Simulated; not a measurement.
# Al32N31O: results and run times by method

The system is a supercell of composition Al32N31O with a charge of +1 per cell. A run at the HSE06 level (64 atoms, 1×1×1 shifted k mesh) took 7.0 s, on one NVIDIA GB200 GPU and 8 threads of an Arm Neoverse V2. Every run below took under ten seconds.

Cell: 64 atoms, edges of 8.755 Å, angles of 90°, 10.49 Å³ per atom. Single point with forces, populations and analysis of states, computed with an electronic-structure code. Settings: plane waves to 420 eV with PAW; a 1×1×1 shifted k mesh; no spin polarisation; symmetry off. HSE06 took 7.0 s on one NVIDIA GB200 GPU and 8 threads of an Arm Neoverse V2. Result: gap 5.43 eV, largest force 0.046 eV/Å.

Starting cell: 64 atoms, edges of 8.755 Å, angles of 90°, 10.49 Å³ per atom. Its atoms' positions may differ from those above. Relaxation of the atoms, run with an electronic-structure code. Further output: populations. Settings: plane waves to 420 eV with PAW; a 1×1×1 shifted k mesh; no spin polarisation; symmetry off. PBEsol took 3.5 s on one NVIDIA GB200 GPU and 8 threads of an Arm Neoverse V2. Result: gap 4.03 eV.

The HSE06 run was launched with `dft run in.yaml --threads 8 --pin off --max-ram 118750MiB --runs-dir r --events-out ev --progress --plain --backend cuda --devices 0, --max-vram 170GiB`.

Times are wall-clock times, each measured once on a host shared with other jobs, which makes it rough. Other jobs may have used the GPU too. The program was a development build of December 2026, and later builds may differ in speed. Gaps lie between the cell's highest filled and lowest empty level on the k mesh. The 1×1×1 mesh is coarse, and a denser one would cost more. The results hold for the settings shown, and need not be converged.
